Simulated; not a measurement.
# What HF and r²SCAN cost for C3H2FMg

C3H2FMg (SMILES [C-]#C[CH2][Mg][F]) has 7 atoms, and is taken here with a charge of −1 and with spin multiplicity 1. A run at the r²SCAN-D4/def2-SVPD level (120 basis functions) needed 0.78 s, on 2 threads of an AMD EPYC 9B45 (Zen 5).

Neighbour distances: Mg–F 1.79 Å, Mg–C 2.19 Å, C–C 1.24 to 1.41 Å, C–H 1.10 Å. Single points, computed with an electronic-structure code. Hardware for each run: 2 threads of an AMD EPYC 9B45 (Zen 5).

| Method | Basis | Energy (hartree) | Wall time | Notes |
| --- | --- | --- | --- | --- |
| r²SCAN-D4 | def2-SVPD (120 functions) | −415.04008 | 0.78 s | no search from other starts |
| HF | STO-3G (31 functions) | −408.18541 | 0.08 s |  |

No ratio is drawn from the two times, since the runs differ in settings.

The r²SCAN-D4/def2-SVPD run was launched with `dft run input.yaml --threads 2 --pin off --max-ram 4350MiB --events-out events.jsonl --progress --plain --runs-dir runs`.

Each time is the wall time of a single run on a shared host, where other jobs can slow it. The program was a development build of December 2026, and later builds may differ in speed. Unless noted, its times include a search for a lower state from other starts. The results hold for the settings shown, and need not be converged.
